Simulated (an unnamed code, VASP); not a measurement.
# Timings for Y2AuAl6Si4: r²SCAN

The system is a crystal of composition Y2AuAl6Si4. A run at the r²SCAN level (13 atoms, 7×7×7 k mesh) finished in 53 s in the unnamed code, on 1 thread of an Intel Xeon 6975P-C (Granite Rapids), building on an earlier run.

Starting cell: 13 atoms, space group R-3m, edges of 4.161, 4.161 and 16.978 Å, angles of 83°, 97° and 120°, 19.38 Å³ per atom. Relaxation of cell and atoms, run with VASP 6.6.1. Settings: plane waves to 500 eV with PAW (Al, Au, Si, Y_sv); a 5×5×5 k mesh; no spin polarisation; PBE. Result: relaxed volume 19.83 Å³/atom, no gap.

A busy host probably lengthened the run of PBE.

Another cell: 13 atoms, space group R-3m, edges of 4.157, 4.157 and 16.801 Å, angles of 82.9°, 97.1° and 120°, 19.14 Å³ per atom. Single point with forces, stress, DOS, populations and fields on a grid, computed with the unnamed code. Settings: plane waves to 500 eV with PAW; a 7×7×7 k mesh; no spin polarisation; started from an earlier run. r²SCAN took 53 s on 1 thread of an Intel Xeon 6975P-C (Granite Rapids). Result: no gap, pressure 2.4 GPa, largest force 0.144 eV/Å.

The r²SCAN run was launched with `dft run input.yaml --threads 1 --pin off --max-ram 2560MiB --backend cpu --events-out ev --progress --plain --runs-dir out`.

Each time is the wall time of a single run on a shared host, where other jobs can slow it. The times of the unnamed code are those of a development build of December 2026. Results belong to these settings; their convergence is not shown here.
